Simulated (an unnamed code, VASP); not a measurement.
# What PBE and PBE0 cost for CrN

The system is a crystal of composition CrN. A run at the PBE0 level (2 atoms, 6×6×5 k mesh) took 41 min in VASP, with 1 MPI rank on an Intel Xeon.

Cell: 2 atoms, space group P-6m2, edges of 2.672, 2.672 and 2.579 Å, angles of 90°, 90° and 120°, 7.97 Å³ per atom. Single points with forces, stress and populations, computed with VASP 6.6.1. Settings: spin-polarised.

| Method | Basis | k mesh | Gap (eV) | Pressure (GPa) | Net moment (μB) | Wall time | Hardware |
| --- | --- | --- | --- | --- | --- | --- | --- |
| PBE | PAW (Cr_pv, N), 520 eV | 6×6×6 | none | 5.4 | 0.42 | 12 s | 1 MPI rank, AMD EPYC 7R13 (Zen 3) |
| r²SCAN | PAW (Cr_pv, N), 660 eV | 11×11×10 | none | −0.6 | 0.00 | 2.4 min | 1 MPI rank, Intel Xeon Platinum 8488C (Sapphire Rapids) |
| HF | PAW (Cr_pv, N), 520 eV | 6×6×5 | 2.85 | 75.2 | 1.00 | 1.8 h | 1 MPI rank, Intel Xeon |
| PBE0 | PAW (Cr_pv, N), 520 eV | 6×6×5 | none | −13.4 | 0.01 | 41 min | 1 MPI rank, Intel Xeon |

No ratio to PBE is drawn for r²SCAN or PBE0, since the runs differ in hardware and settings. The times of r²SCAN, HF and PBE0 include a first step with PBE, which took 35 s, 12 s and 11 s.

The starting cell is the same as above. Relaxations of cell and atoms, computed with the unnamed code. Settings: plane waves to 420 eV with PAW; spin-polarised. Each one ran with 2 threads of an Arm Neoverse V1.

| Method | k mesh | Relaxed volume (Å³/atom) | Gap (eV) | Net moment (μB) | Notes |
| --- | --- | --- | --- | --- | --- |
| PBE | 11×11×10 | 8.06 | none | 0.00 | also fields on a grid |
| PBEsol0 | 6×6×5 | 7.52 | none | 0.01 |  |

Starting cell: 2 atoms, space group P-6m2, edges of 2.896, 2.896 and 2.827 Å, angles of 90°, 90° and 120°, 10.27 Å³ per atom. Relaxations of cell and atoms, computed with VASP 6.6.1. Further output: populations. Settings: plane waves to 600 eV with PAW (Cr_pv, N); an 11×11×9 k mesh; spin-polarised.

| Method | Relaxed volume (Å³/atom) | Gap (eV) | Net moment (μB) | Wall time | Hardware |
| --- | --- | --- | --- | --- | --- |
| revPBE-D3(BJ) | 7.84 | none | 0.00 | 4.3 min | 1 MPI rank, AMD EPYC 7R13 (Zen 3) |
| r²SCAN | 8.01 | none | 0.55 | 8.9 min | 1 MPI rank, Intel Xeon 6975P-C (Granite Rapids) |

No ratio is drawn from the two times, since the runs differ in hardware and settings.

Each step of the PBE0 run was launched with `mpirun -np 1 vasp_std > vasp.out`.

Times are wall-clock times, each measured once on a host shared with other jobs, which makes it rough. Gaps are read on the k mesh, which can miss the band edges. The 6×6×5 and 6×6×6 meshes are coarse, and a denser one would cost more. Some runs may not have reached the lowest state. The results hold for the settings shown, and need not be converged.
